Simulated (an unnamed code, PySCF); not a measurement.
What r²SCAN and CCSD(T) cost for C5H4N2

C5H4N2 (SMILES C#Cc1ccn[nH]1) has 11 atoms, and is taken here as neutral and with spin multiplicity 1. A run at the CCSD(T)/def2-SVP level (118 basis functions) took 38 s in the unnamed code, on 2 threads of an Intel Xeon at 2.5 GHz (Skylake/Cascade Lake).

Neighbour distances include: N–N 1.34 Å, C–N 1.34 to 1.38 Å, C–C 1.23 to 1.42 Å, N–H 1.02 Å. Single points, computed with the unnamed code. Each one ran with 2 threads of an Intel Xeon at 2.5 GHz (Skylake/Cascade Lake).

Method   Basis                       Energy (hartree)  Correlation energy (hartree)  Wall time  Notes
MP2      def2-TZVPP (273 functions)  −301.75495        −1.18116                      24 s       7 frozen orbitals
CCSD(T)  def2-SVP (118 functions)    −301.27951        −1.04286                      38 s       7 frozen orbitals

No cost ratio is given, since the runs differ in settings.

Another geometry was used too. Neighbour distances include: N–N 1.32 Å, C–N 1.33 to 1.36 Å, C–C 1.21 to 1.42 Å, N–H 1.01 Å. NMR calculation, run with PySCF 2.14.0 (with in-house routines). Settings: pcSseg-1 (139 functions); density fitting; B3LYP. Result: mean C shielding 68.6 ppm, mean H shielding 24.74 ppm, HOMO–LUMO gap 5.78 eV.

Another geometry was used too. Neighbour distances include: N–N 1.33 Å, C–N 1.32 to 1.36 Å, C–C 1.20 to 1.40 Å, N–H 1.01 Å. Single point, computed with the unnamed code. Settings: def2-SVP (118 functions); no search from other starts. r²SCAN-D4 took 3.9 s on 2 threads of an Intel Xeon at 2.5 GHz (Skylake/Cascade Lake). Result: energy −301.95506 hartree, HOMO–LUMO gap 4.64 eV.

The CCSD(T)/def2-SVP run was launched with:
    dft run input.yaml --threads 2 --pin off --max-ram 5220MiB --events-out events.jsonl --progress --plain --runs-dir runs

Each time is the wall time of a single run on a host shared with other jobs, which makes it rough. The times of the unnamed code are those of a development build of December 2026. Unless noted, its times include a search for a lower state from other starts. The results hold for the settings shown, and need not be converged.
